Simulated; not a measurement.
# Timings for Hg2CdSO6: PBE and r²SCAN

The system is a periodic cell of composition Hg2CdSO6. A run at the r²SCAN level (20 atoms, 4×3×3 k mesh) finished in 3.2 min, on 1 thread of an Arm Neoverse V1. Every run below took under five minutes.

Cell: 20 atoms, space group P-1, edges of 6.885, 7.375 and 7.576 Å, angles of 73°, 66.9° and 63.6°, 15.68 Å³ per atom. Single points with forces, stress, populations and field gradients, run with an electronic-structure code. Settings: a 4×3×3 k mesh; no spin polarisation. Each run used 1 thread of an Arm Neoverse V1.

| Method | Basis | Gap (eV) | Pressure (GPa) | Largest force (eV/Å) | Wall time | Notes |
| --- | --- | --- | --- | --- | --- | --- |
| PBE | PAW, 420 eV | 1.36 | −0.4 | 0.271 | 85 s |  |
| r²SCAN | PAW, 500 eV | 1.77 | −5.1 | 0.470 | 3.2 min | also fields on a grid |

No ratio is drawn from the two times, since the runs differ in settings.

The r²SCAN run was launched with `dft run input.yaml --threads 1 --pin off --max-ram 2560MiB --backend cpu --events-out ev --progress --plain --runs-dir out`.

Times are wall-clock times, each measured once on a shared host, where other jobs can slow it. The times of the program are those of a development build of December 2026. Gaps are read on the k mesh, which can miss the band edges. The results hold for the settings shown, and need not be converged.
